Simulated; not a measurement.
# ZnSnSiH2F: results and run times by method

ZnSnSiH2F (SMILES F[SiH]([Zn])[SnH]) has 6 atoms, and is taken here as neutral and with spin multiplicity 2. A run at the r²SCAN-D4/def2-SVP level (99 basis functions) took 3.3 s, on 2 threads of an Intel Xeon 6975P-C (Granite Rapids). Every run below took under a minute.

Neighbour distances include: Sn–Si 2.50 Å, Zn–Si 2.62 Å, Si–F 1.66 Å, Sn–H 1.80 Å. Single points, run with an electronic-structure code. Settings: unrestricted. Each run used 2 threads of an Intel Xeon 6975P-C (Granite Rapids).
- r²SCAN-D4 (def2-SVP, 99 functions; no search from other starts; core potential): 3.3 s; energy −2383.79208 hartree
- HF (STO-3G, 61 functions): 48 s; energy −8105.48575 hartree

No cost ratio is given, since the runs differ in settings. ⟨S²⟩ of the unrestricted determinant reaches 2.21, against 0.75 for a pure spin state.

The r²SCAN-D4/def2-SVP run was launched with `dft run input.yaml --threads 2 --pin off --max-ram 4350MiB --events-out events.jsonl --progress --plain --runs-dir runs`.

Each time is the wall time of a single run on a shared host, where other jobs can slow it. The times of the program are those of a development build of December 2026. Unless noted, its times include a search for a lower state from other starts. The results hold for the settings shown, and need not be converged.
